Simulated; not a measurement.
# Timings for C5H2BrNS: r²SCAN, CCSD(T) and more

C5H2BrNS (SMILES N#Cc1cc(Br)cs1) has 10 atoms, and is taken here as neutral and with spin multiplicity 1. A run at the CCSD(T)/def2-SVP level (144 basis functions) needed 65 s, on 2 threads of an Arm Neoverse V1. Every run below took under five minutes.

Neighbour distances include: C–Br 1.87 Å, C–S 1.71 to 1.73 Å, C–N 1.16 Å, C–C 1.37 to 1.42 Å. Single points, run with an electronic-structure code. Each run used 2 threads of an Arm Neoverse V1.
- MP2 (def2-TZVPP, 304 functions; 20 frozen orbitals): 22 s; energy −3216.37588 hartree, correlation energy −1.40990 hartree
- CCSD(T) (def2-SVP, 144 functions; 20 frozen orbitals): 65 s; energy −3215.46244 hartree, correlation energy −1.23101 hartree

No cost ratio is given, since the runs differ in settings.

Another geometry was used too. Neighbour distances include: C–Br 1.89 Å, C–S 1.71 to 1.74 Å, C–N 1.15 Å, C–C 1.36 to 1.41 Å. Single point, computed with an electronic-structure code. Settings: def2-SVP (144 functions); no search from other starts. r²SCAN-D4 took 3.9 s on 2 threads of an Arm Neoverse V1. Result: energy −3218.01137 hartree, HOMO–LUMO gap 3.87 eV.

The CCSD(T)/def2-SVP run was launched with `dft run input.yaml --threads 2 --pin off --max-ram 5220MiB --events-out events.jsonl --progress --plain --runs-dir runs`.

Times are wall-clock times, each measured once on a shared host, where other jobs can slow it. The times of the program are those of a development build of December 2026. Unless noted, its times include a search for a lower state from other starts. The results hold for the settings shown, and need not be converged.
